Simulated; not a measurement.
# What HF and r²SCAN cost for C3H3FOS

C3H3FOS (SMILES OCC(F)=C=S) has 9 atoms, and is taken here as neutral and with spin multiplicity 1. A run at the r²SCAN-D4/def2-SVP level (103 basis functions) needed 1.8 s, on 2 threads of an Intel Xeon at 2.7 GHz. Every run below took under ten seconds.

Neighbour distances include: C–S 1.56 Å, C–F 1.36 Å, C–O 1.40 Å, C–C 1.30 to 1.51 Å. Single points, computed with an electronic-structure code. Each one ran with 2 threads of an Intel Xeon at 2.7 GHz.

| Method | Basis | Energy (hartree) | Wall time | Notes |
| --- | --- | --- | --- | --- |
| r²SCAN-D4 | def2-SVP (103 functions) | −688.78367 | 1.8 s | no search from other starts |
| HF | STO-3G (37 functions) | −678.90401 | 0.30 s |  |

No cost ratio is given, since the runs differ in settings.

The r²SCAN-D4/def2-SVP run was launched with `dft run input.yaml --threads 2 --pin off --max-ram 4350MiB --events-out events.jsonl --progress --plain --runs-dir runs`.

Times are wall-clock times, each measured once on a host shared with other jobs, which makes it rough. The program was a development build of December 2026, and later builds may differ in speed. Unless noted, its times include a search for a lower state from other starts. Results belong to these settings; their convergence is not shown here.
